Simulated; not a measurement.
# LiSiH3S: results and run times by method

LiSiH3S has 6 atoms, and is taken here as neutral and with spin multiplicity 1. A run at the CCSD(T)/def2-TZVPP level (145 basis functions) needed 14 s, on 2 threads of an Arm Neoverse V1.

Neighbour distances include: Si–S 2.13 Å, Li–S 2.38 Å, Li–Si 2.54 Å, S–H 1.37 Å. No bond of normal length joins LiSiHS and H2, which come within 2.05 Å. Single points, run with an electronic-structure code. Settings: def2-TZVPP (145 functions). Each run used 2 threads of an Arm Neoverse V1.

| Method | Energy (hartree) | Correlation energy (hartree) | HOMO–LUMO gap (eV) | Wall time | Notes |
| --- | --- | --- | --- | --- | --- |
| PBE-D4 | −696.63431 | – | – | 1.7 s |  |
| r²SCAN-D4 | −696.91199 | – | – | 3.6 s |  |
| B3LYP-D4 | −697.03322 | – | – | 2.0 s |  |
| PBE0-D4 | −696.69406 | – | 2.48 | 2.2 s |  |
| ωB97M-V | −696.91368 | – | – | 8.0 s |  |
| CCSD(T) | −696.03422 | −0.41691 | – | 14 s | 10 frozen orbitals |

With matching settings and hardware, r²SCAN-D4 took about 2.1 times as long as PBE-D4, ωB97M-V about 4.8 times and CCSD(T) about 8.4 times.

The CCSD(T) run was launched with `dft run in.yaml --threads 2 --pin off --events-out ev --progress --plain --max-ram 4352MiB`.

Each time is the wall time of a single run on a shared host, where other jobs can slow it. The program was a development build of December 2026, and later builds may differ in speed. Unless noted, its times include a search for a lower state from other starts. The results hold for the settings shown, and need not be converged.
